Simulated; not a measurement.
# CHOSSi at 6 levels of theory: results, times and hardware

CHOSSi has 5 atoms, and is taken here with a charge of −1 and with spin multiplicity 1. A run at the CCSD(T)/def2-TZVPPD level (193 basis functions) needed 70 s, on 2 threads of an Arm Neoverse V2. Every run below took under five minutes.

Neighbour distances: Si–S 2.03 Å, Si–C 1.69 Å, C–O 1.34 Å, O–H 0.97 Å. Single points, computed with an electronic-structure code. Settings: def2-TZVPPD (193 functions). Each run used 2 threads of an Arm Neoverse V2.

| Method | Energy (hartree) | Correlation energy (hartree) | HOMO–LUMO gap (eV) | Wall time | Notes |
| --- | --- | --- | --- | --- | --- |
| PBE-D4 | −801.22881 | – | – | 2.8 s |  |
| r²SCAN-D4 | −801.54727 | – | – | 6.0 s |  |
| B3LYP-D4 | −801.69965 | – | – | 4.1 s |  |
| PBE0-D4 | −801.27035 | – | 3.39 | 3.5 s |  |
| ωB97M-V | −801.57801 | – | – | 14 s |  |
| CCSD(T) | −800.52618 | −0.75713 | – | 70 s | 12 frozen orbitals |

At the same numerical settings on the same kind of machine, r²SCAN-D4 took about 2.1 times as long as PBE-D4, ωB97M-V about 4.8 times and CCSD(T) about 25 times.

The CCSD(T) run was launched with `dft run in.yaml --threads 2 --pin off --events-out ev --progress --plain --max-ram 4352MiB`.

Each time is the wall time of a single run on a shared host, where other jobs can slow it. The program was a development build of December 2026, and later builds may differ in speed. Unless noted, its times include a search for a lower state from other starts. Results belong to these settings; their convergence is not shown here.
